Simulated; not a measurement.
How long does CCSD(T) take for CH9ClSi2?

CH9ClSi2 has 13 atoms, and is taken here as neutral and with spin multiplicity 1. A run at the CCSD(T)/def2-TZVPP level (283 basis functions) took 1.8 min, on 8 threads of an AMD EPYC 7R43 (Zen 3). Every run below took under five minutes.

Neighbour distances include: Si–Cl 2.66 Å, Si–Si 2.33 Å, Si–C 2.16 Å, Si–H 1.47 to 1.50 Å. The geometry comes from a search for a transition state. Single points, computed with an electronic-structure code. Each one ran with 8 threads of an AMD EPYC 7R43 (Zen 3).

Method     Basis                       Energy (hartree)  Correlation energy (hartree)  HOMO–LUMO gap (eV)  Wall time  Notes
BLYP-D4    def2-TZVPP (283 functions)  −1082.66481       –                             –                   2.9 s
PBE-D4     def2-TZVPP (283 functions)  −1082.14763       –                             –                   2.2 s
B97M-V     def2-TZVPP (283 functions)  −1082.42736       –                             –                   8.5 s
r²SCAN-D4  def2-TZVPP (283 functions)  −1082.58619       –                             –                   4.5 s
HF         STO-3G (41 functions)       −1068.29743       –                             –                   0.20 s
B3LYP-D4   def2-TZVPP (283 functions)  −1082.77870       –                             –                   2.7 s
PBE0-D4    def2-TZVPP (283 functions)  −1082.25241       –                             5.98                3.2 s
ωB97M-V    def2-TZVPP (283 functions)  −1082.57572       –                             –                   7.0 s
B2PLYP     def2-TZVPP (283 functions)  −1082.26762       –                             –                   4.9 s      16 frozen orbitals
MP2        def2-QZVPP (537 functions)  −1081.19698       −0.72269                      –                   21 s       16 frozen orbitals
RPA@PBE    def2-TZVPP (283 functions)  −1081.59911       −1.22101                      –                   4.4 s      16 frozen orbitals
CCSD(T)    def2-TZVPP (283 functions)  −1081.21177       −0.77076                      –                   1.8 min    16 frozen orbitals

At the same numerical settings on the same kind of machine, B2PLYP/def2-TZVPP took about 2.3 times as long as PBE-D4/def2-TZVPP, RPA@PBE/def2-TZVPP about 2.0 times and CCSD(T)/def2-TZVPP about 50 times. No ratio to PBE-D4/def2-TZVPP is drawn for MP2/def2-QZVPP, since the runs differ in settings.

The CCSD(T)/def2-TZVPP run was launched with:
    dft run in.yaml --threads 8 --pin off --events-out ev --progress --plain --max-ram 19148MiB

Each time is the wall time of a single run on a host shared with other jobs, which makes it rough. The times of the program are those of a development build of December 2026. Unless noted, its times include a search for a lower state from other starts. The results hold for the settings shown, and need not be converged.
